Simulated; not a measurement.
# CH2AlFSe: results and run times by method

CH2AlFSe has 6 atoms, and is taken here with a charge of +1 and with spin multiplicity 2. A run at the RPA@HF/def2-TZVPP level (180 basis functions) took 34 s, on 2 threads of an Arm Neoverse V2. Every run below took under a minute.

Neighbour distances include: Al–Se 2.60 Å, C–Se 1.79 Å, Al–C 1.97 Å, C–F 1.30 Å. Single points, computed with an electronic-structure code. Settings: unrestricted. Each run used 2 threads of an Arm Neoverse V2.

| Method | Basis | Energy (hartree) | Correlation energy (hartree) | Wall time | Notes |
| --- | --- | --- | --- | --- | --- |
| B3LYP5 | 6-31G* (82 functions) | −2782.23232 | – | 11 s |  |
| RPA@HF | def2-TZVPP (180 functions) | −2780.74263 | −0.82326 | 34 s | 16 frozen orbitals |

No ratio is drawn from the two times, since the runs differ in settings.

The RPA@HF/def2-TZVPP run was launched with `dft run in.yaml --threads 2 --pin off --events-out ev --progress --plain --max-ram 4352MiB`.

Each time is the wall time of a single run on a host shared with other jobs, which makes it rough. The times of the program are those of a development build of December 2026. Unless noted, its times include a search for a lower state from other starts. The results hold for the settings shown, and need not be converged.
